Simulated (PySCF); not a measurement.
# What KT3 and PBE0 cost for C5H9BF3P

C5H9BF3P (SMILES [BH3-][P+]1(C(F)=C(F)F)CCC1) has 19 atoms, and is taken here as neutral and with spin multiplicity 1. An NMR calculation at the PBE0/pcSseg-1 level (222 basis functions) took 34 s in PySCF, on 1 thread of an Intel Xeon 6975P-C (Granite Rapids). Every run below took under a minute.

Neighbour distances include: C–P 1.82 to 1.85 Å, B–P 1.90 Å, C–F 1.30 to 1.34 Å, C–C 1.33 to 1.54 Å. NMR calculations, computed with PySCF 2.14.0 (with in-house routines). Settings: pcSseg-1 (222 functions); density fitting. Each run used 1 thread of an Intel Xeon 6975P-C (Granite Rapids).
- KT3: 45 s; mean C shielding 110.4 ppm, mean H shielding 29.37 ppm, HOMO–LUMO gap 4.90 eV
- PBE0 (continuum solvent, chloroform): 34 s; mean C shielding 110.1 ppm, mean H shielding 29.33 ppm, HOMO–LUMO gap 7.10 eV

No cost ratio is given, since the runs differ in settings.

Each time is the wall time of a single run on a shared host, where other jobs can slow it. Results belong to these settings; their convergence is not shown here.
